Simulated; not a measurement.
# NaAl35N36 at 3 levels of theory: results, times and hardware

The system is a supercell of composition NaAl35N36. A run at the HSE06 level (72 atoms, 1×1×1 shifted k mesh) finished in 3.7 min, on 8 threads of an Arm Neoverse V2, building on an earlier run. Every run below took under five minutes.

Cell: 72 atoms, edges of 9.389, 9.389 and 10.035 Å, angles of 90°, 90° and 120°, 10.64 Å³ per atom. Single points with forces, run with an electronic-structure code. Settings: a 1×1×1 shifted k mesh; spin-polarised; total moment held. Each run used 8 threads of an Arm Neoverse V2.

| Method | Basis | Gap (eV) | Largest force (eV/Å) | Net moment (μB) | Wall time | Notes |
| --- | --- | --- | --- | --- | --- | --- |
| PBE | PAW (an earlier set), 420 eV | 0.39 | 0.017 | 2.00 | 6.1 s | started from an earlier run |
| r²SCAN | PAW (an earlier set), 500 eV | 0.41 | 0.103 | 2.00 | 28 s |  |
| HSE06 | PAW (an earlier set), 420 eV | 0.75 | 0.317 | 2.00 | 3.7 min | started from an earlier run; also populations, field gradients and analysis of states |

No ratio to PBE is drawn for r²SCAN or HSE06, since the runs differ in settings. The gap is 0.36 eV wider with HSE06 than with PBE. At one k point in this cell, the results of HSE06 may be off.

The HSE06 run was launched with `dft run input.yaml --threads 8 --pin off --max-ram 19783MiB --backend cpu --events-out ev --progress --plain --runs-dir out`.

Each time is the wall time of a single run on a shared host, where other jobs can slow it. The times of the program are those of a development build of December 2026. With spin, its times can include a search for a lower state. Gaps lie between the cell's highest filled and lowest empty level on the k mesh. The 1×1×1 mesh is coarse, and a denser one would cost more. Results belong to these settings; their convergence is not shown here.
